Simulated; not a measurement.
# C2H6Fe at 11 levels of theory: results, times and hardware

C2H6Fe has 9 atoms, and is taken here as neutral and with spin multiplicity 5, which need not be its ground state. A run at the CCSD(T)/def2-TZVP level (143 basis functions) took 2.7 min, on 2 threads of an Arm Neoverse V1, building on an earlier run. Every run below took under five minutes.

Neighbour distances: Fe–C 2.03 Å, C–H 1.10 Å. Single points, computed with an electronic-structure code. Settings: unrestricted; no search from other starts. Hardware for each run: 2 threads of an Arm Neoverse V1.

| Method | Basis | Energy (hartree) | Correlation energy (hartree) | Dipole (D) | Wall time | Notes |
| --- | --- | --- | --- | --- | --- | --- |
| PBE-D4 | def2-TZVP (143 functions) | −1343.17406 | – | 0.25 | 26 s | started from an earlier run; also forces |
| B97M-V | def2-TZVP (143 functions) | −1343.24601 | – | – | 80 s | started from an earlier run |
| r²SCAN-D4 | def2-TZVP (143 functions) | −1343.45938 | – | – | 26 s | started from an earlier run |
| HF | STO-3G (34 functions) | −1327.29605 | – | – | 0.30 s |  |
| BHLYP-D4 | def2-TZVP (143 functions) | −1343.45252 | – | – | 18 s | started from an earlier run |
| HSE06-D4 | def2-TZVP (143 functions) | −1343.19764 | – | – | 11 s | started from an earlier run |
| PBE0-D4 | def2-TZVP (143 functions) | −1343.20950 | – | – | 20 s | started from an earlier run |
| B2PLYP | def2-TZVP (143 functions) | −1343.23392 | – | – | 19 s | 7 frozen orbitals; started from an earlier run |
| RPA@PBE | def2-TZVP (143 functions) | −1342.85525 | −1.27609 | – | 17 s | 7 frozen orbitals; started from an earlier run |
| CCSD(T) | def2-TZVP (143 functions) | −1342.50669 | −0.83539 | – | 2.7 min | 7 frozen orbitals; started from an earlier run |

No ratio to PBE-D4/def2-TZVP is drawn for the higher levels, since the runs differ in settings. ⟨S²⟩ of the unrestricted determinant reaches 6.86, against 6.00 for a pure spin state.

Another geometry was used too. Neighbour distances: Fe–C 1.99 to 2.06 Å, C–H 1.04 to 1.19 Å. The geometry need not be a minimum. Single point, run with an electronic-structure code. Settings: STO-3G (34 functions); unrestricted; no search from other starts. CCSDT (7 frozen orbitals) took 1.8 min on 4 threads of an Arm Neoverse V2. Result: energy −1327.51126 hartree, correlation energy −0.23476 hartree.

⟨S²⟩ of the unrestricted determinant reaches 6.82, against 6.00 for a pure spin state. The T1 diagnostic reaches 0.067, so coupled cluster is less dependable here than usual.

The CCSD(T)/def2-TZVP run was launched with `dft run in.yaml --threads 2 --pin off --events-out ev --progress --plain --max-ram 4352MiB`.

Times are wall-clock times, each measured once on a host shared with other jobs, which makes it rough. The program was a development build of December 2026, and later builds may differ in speed. Results belong to these settings; their convergence is not shown here.
